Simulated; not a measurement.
Timings for CH8AlNO3: wPBEh and PBE0

CH8AlNO3 (SMILES C[NH2+][Al-]([OH])([OH])[OH]) has 14 atoms, and is taken here as neutral and with spin multiplicity 3, which need not be its ground state. A run at the PBE0/def2-SVPD level (197 basis functions) finished in 48 s, on 2 threads of an Arm Neoverse V1. Every run below took under a minute.

Neighbour distances include: Al–O 1.73 Å, Al–N 2.01 Å, C–N 1.46 Å, O–H 0.96 Å. Single point, computed with an electronic-structure code. Settings: def2-SVPD (197 functions); unrestricted. PBE0 took 48 s on 2 threads of an Arm Neoverse V1. Result: energy −564.98775 hartree.

Another geometry was used too. Neighbour distances include: Al–O 1.72 Å, Al–N 2.00 Å, C–N 1.47 Å, O–H 0.95 Å. Single point with forces, run with an electronic-structure code. Settings: cc-pVDZ (128 functions); unrestricted. wPBEh took 17 s on 4 threads of an Intel Xeon Platinum 8488C (Sapphire Rapids). Result: energy −565.29614 hartree, dipole 3.00 D.

The PBE0/def2-SVPD run was launched with:
    dft run input.yaml --threads 2 --pin off --max-ram 6090MiB --events-out events.jsonl --progress --plain --runs-dir runs

Times are wall-clock times, each measured once on a host shared with other jobs, which makes it rough. The program was a development build of December 2026, and later builds may differ in speed. Unless noted, its times include a search for a lower state from other starts. The results hold for the settings shown, and need not be converged.
